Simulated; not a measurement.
# How long does r²SCAN50 take for C3H4F2O?

C3H4F2O (SMILES CC(=O)C(F)F) has 10 atoms, and is taken here as neutral and with spin multiplicity 3, which need not be its ground state. A run at the r²SCAN50-D3(BJ)-ATM/def2-TZVPD level (267 basis functions) finished in 40 s, on 4 threads of an Arm Neoverse V2. Every run below took under a minute.

Neighbour distances: C–F 1.35 to 1.36 Å, C–O 1.20 Å, C–C 1.49 to 1.53 Å, C–H 1.09 Å. Single points, computed with an electronic-structure code. Settings: unrestricted. Each run used 4 threads of an Arm Neoverse V2.
- r²SCAN50-D3(BJ)-ATM (def2-TZVPD, 267 functions): 40 s; energy −391.38537 hartree
- r²SCANh-D4 (def2-mTZVPP, 149 functions; also forces): 6.0 s; energy −391.44529 hartree, dipole 0.74 D

No cost ratio is given, since the runs differ in settings.

The r²SCAN50-D3(BJ)-ATM/def2-TZVPD run was launched with `dft run in.yaml --threads 4 --pin off --events-out ev --progress --plain --max-ram 10444MiB`.

Times are wall-clock times, each measured once on a host shared with other jobs, which makes it rough. The program was a development build of December 2026, and later builds may differ in speed. Unless noted, its times include a search for a lower state from other starts. Results belong to these settings; their convergence is not shown here.
